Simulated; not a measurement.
# Timings for CH6Al2O: LDA, CCSD(T) and more

CH6Al2O has 10 atoms, and is taken here as neutral and with spin multiplicity 1. A run at the CCSD(T)/def2-TZVPP level (230 basis functions) took 75 s, on 2 threads of an Arm Neoverse V2.

Neighbour distances include: Al–O 1.93 Å, Al–C 1.91 to 1.98 Å, C–O 1.52 Å, Al–H 1.58 to 1.59 Å. Single points, run with an electronic-structure code. Hardware for each run: 2 threads of an Arm Neoverse V2.

| Method | Basis | Energy (hartree) | Correlation energy (hartree) | HOMO–LUMO gap (eV) | Dipole (D) | Wall time | Notes |
| --- | --- | --- | --- | --- | --- | --- | --- |
| LDA | def2-TZVPP (230 functions) | −598.76909 | – | 3.85 | – | 1.7 s |  |
| BLYP-D4 | def2-TZVPP (230 functions) | −601.80243 | – | 3.90 | – | 2.8 s |  |
| B97M-V | def2-TZVPP (230 functions) | −601.69426 | – | 4.35 | – | 12 s |  |
| r²SCAN-D4 | def2-TZVPP (230 functions) | −601.70357 | – | 4.45 | 1.65 | 6.0 s | also forces |
| HSE06-D4 | def2-TZVPP (230 functions) | −601.44183 | – | 5.05 | – | 4.2 s |  |
| PBE0-D4 | def2-TZVPP (230 functions) | −601.46062 | – | 5.81 | – | 3.8 s |  |
| ωB97X-V | def2-TZVPP (230 functions) | −601.70428 | – | 10.00 | – | 10 s |  |
| PBE-QIDH | def2-TZVPP (230 functions) | −601.26214 | – | – | – | 7.0 s | 12 frozen orbitals |
| MP2 | def2-QZVPP (434 functions) | −600.72573 | −0.62445 | – | – | 21 s | 12 frozen orbitals |
| RPA@PBE | def2-TZVPP (230 functions) | −601.04188 | −1.01471 | – | – | 6.0 s | 12 frozen orbitals |
| CCSD(T) | def2-TZVPP (230 functions) | −600.72784 | −0.64660 | – | – | 75 s | 12 frozen orbitals |

On like hardware and at like settings, PBE-QIDH/def2-TZVPP took about 4.1 times as long as LDA/def2-TZVPP, RPA@PBE/def2-TZVPP about 3.5 times and CCSD(T)/def2-TZVPP about 44 times. No ratio to LDA/def2-TZVPP is drawn for r²SCAN-D4/def2-TZVPP or MP2/def2-QZVPP, since the runs differ in settings.

The CCSD(T)/def2-TZVPP run was launched with `dft run in.yaml --threads 2 --pin off --events-out ev --progress --plain --max-ram 4352MiB`.

Times are wall-clock times, each measured once on a shared host, where other jobs can slow it. The times of the program are those of a development build of December 2026. Unless noted, its times include a search for a lower state from other starts. The results hold for the settings shown, and need not be converged.
